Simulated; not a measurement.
# Si16C15N at 4 levels of theory: results, times and hardware

The system is a supercell of composition Si16C15N. A run at the HSE06 level (32 atoms, 1×1×1 shifted k mesh) finished in 29 s, on 8 threads of an Arm Neoverse V2, building on an earlier run. Every run below took under a minute.

Cell: 32 atoms, edges of 6.188, 6.188 and 10.129 Å, angles of 90°, 90° and 120°, 10.50 Å³ per atom. Single points with forces, run with an electronic-structure code. Settings: a 1×1×1 shifted k mesh; spin-polarised; total moment held. Each run used 8 threads of an Arm Neoverse V2.

| Method | Basis | Gap (eV) | Largest force (eV/Å) | Net moment (μB) | Wall time | Notes |
| --- | --- | --- | --- | --- | --- | --- |
| LDA | PAW (an earlier set), 420 eV | 0.25 | 0.155 | 1.00 | 3.0 s |  |
| PBE | PAW (an earlier set), 550 eV | 0.47 | 0.020 | 1.00 | 4.3 s |  |
| r²SCAN | PAW (an earlier set), 500 eV | 0.78 | 0.350 | 1.00 | 7.2 s |  |
| HSE06 | PAW (an earlier set), 420 eV | 1.13 | 0.114 | 1.00 | 29 s | started from an earlier run; also populations, field gradients and analysis of states |

No ratio to PBE is drawn for r²SCAN or HSE06, since the runs differ in settings. The gap is 0.88 eV wider with HSE06 than with LDA. At one k point in this cell, the results of HSE06 may be off.

The HSE06 run was launched with `dft run input.yaml --threads 8 --pin off --max-ram 19783MiB --backend cpu --events-out ev --progress --plain --runs-dir out`.

Each time is the wall time of a single run on a host shared with other jobs, which makes it rough. The program was a development build of December 2026, and later builds may differ in speed. With spin, its times can include a search for a lower state. Gaps lie between the cell's highest filled and lowest empty level on the k mesh. The 1×1×1 mesh is coarse, and a denser one would cost more. The results hold for the settings shown, and need not be converged.
